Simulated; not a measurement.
# The cost of calculations on TiSnS4

The system is a crystal of composition TiSnS4. A run at the r²SCAN level (6 atoms, 6×10×6 k mesh) needed 72 s, on 1 thread of an Intel Xeon Platinum 8488C (Sapphire Rapids).

Cell: 6 atoms, space group P2/m, edges of 6.308, 3.554 and 6.747 Å, angles of 90°, 91.7° and 90°, 25.20 Å³ per atom. Single points with forces and stress, computed with an electronic-structure code. Settings: a 6×10×6 k mesh; no spin polarisation. Hardware for each run: 1 thread of an Intel Xeon Platinum 8488C (Sapphire Rapids).

| Method | Basis | Gap (eV) | Pressure (GPa) | Largest force (eV/Å) | Wall time | Notes |
| --- | --- | --- | --- | --- | --- | --- |
| PBE | PAW, 420 eV | none | 0.0 | 0.008 | 2.4 min | also bands on a path, DOS, Bader charges, populations and fields on a grid |
| r²SCAN | PAW, 500 eV | 0.25 | −1.4 | 0.283 | 72 s |  |

No ratio is drawn from the two times, since the runs differ in settings.

The r²SCAN run was launched with `dft run input.yaml --threads 1 --pin off --max-ram 2560MiB --backend cpu --events-out ev --progress --plain --runs-dir out`.

Each time is the wall time of a single run on a shared host, where other jobs can slow it. The program was a development build of December 2026, and later builds may differ in speed. Gaps are read on the k mesh, which can miss the band edges. The results hold for the settings shown, and need not be converged.
